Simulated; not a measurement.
# SnNH2Te at 6 levels of theory: results, times and hardware

SnNH2Te has 5 atoms, and is taken here with a charge of +1 and with spin multiplicity 1. A run at the CCSD(T)/def2-TZVPP level (159 basis functions) needed 80 s, on 2 threads of an Arm Neoverse V2.

Neighbour distances include: Sn–Te 2.96 Å, N–Te 2.02 Å, Sn–N 1.99 Å, Te–H 1.67 Å. Single points, run with an electronic-structure code. Settings: def2-TZVPP (159 functions); core potential. Each run used 2 threads of an Arm Neoverse V2.

| Method | Energy (hartree) | Correlation energy (hartree) | HOMO–LUMO gap (eV) | Wall time | Notes |
| --- | --- | --- | --- | --- | --- |
| PBE-D4 | −538.00349 | – | – | 2.3 s |  |
| r²SCAN-D4 | −538.21826 | – | – | 4.7 s |  |
| B3LYP-D4 | −538.23551 | – | – | 2.9 s |  |
| PBE0-D4 | −538.01946 | – | 4.71 | 3.1 s |  |
| ωB97M-V | −537.96355 | – | – | 11 s |  |
| CCSD(T) | −536.73281 | −0.97435 | – | 80 s | 9 frozen orbitals |

With matching settings and hardware, r²SCAN-D4 took about 2.1 times as long as PBE-D4, ωB97M-V about 4.7 times and CCSD(T) about 35 times.

The CCSD(T) run was launched with `dft run in.yaml --threads 2 --pin off --events-out ev --progress --plain --max-ram 4352MiB`.

Each time is the wall time of a single run on a shared host, where other jobs can slow it. The times of the program are those of a development build of December 2026. Unless noted, its times include a search for a lower state from other starts. The results hold for the settings shown, and need not be converged.
